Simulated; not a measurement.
Sr6Sc2Hf8O24: results and run times by method

The system is a supercell of composition Sr6Sc2Hf8O24. A run at the r²SCAN level (40 atoms, 1×1×1 shifted k mesh) finished in 5.4 s, on one NVIDIA GB200 GPU and 8 threads of an Arm Neoverse V2.

Cell: 40 atoms, edges of 8.211 Å, angles of 90°, 13.84 Å³ per atom. Single point with forces, populations and analysis of states, computed with an electronic-structure code. Settings: plane waves to 500 eV with PAW; a 1×1×1 shifted k mesh; spin-polarised; symmetry off. r²SCAN took 5.4 s on one NVIDIA GB200 GPU and 8 threads of an Arm Neoverse V2. Result: gap 0.55 eV, largest force 0.345 eV/Å, net moment 2.00 μB.

Starting cell: 40 atoms, edges of 8.211 Å, angles of 90°, 13.84 Å³ per atom. Its atoms' positions may differ from those above. Relaxation of the atoms, computed with an electronic-structure code. Further output: populations. Settings: plane waves to 420 eV with PAW; a 1×1×1 shifted k mesh; no spin polarisation; symmetry off. PBEsol took 3.6 min on 7 threads of an Arm Neoverse V2. Result: gap 0.36 eV.

The r²SCAN run was launched with:
    dft run in.yaml --threads 8 --pin off --max-ram 118750MiB --runs-dir r --events-out ev --progress --plain --backend cuda --devices 0, --max-vram 170GiB

Each time is the wall time of a single run on a host shared with other jobs, which makes it rough. Other jobs may have used the GPU too. The times of the program are those of a development build of December 2026. With spin, its times can include a search for a lower state. Gaps lie between the cell's highest filled and lowest empty level on the k mesh. The 1×1×1 mesh is coarse, and a denser one would cost more. The results hold for the settings shown, and need not be converged.
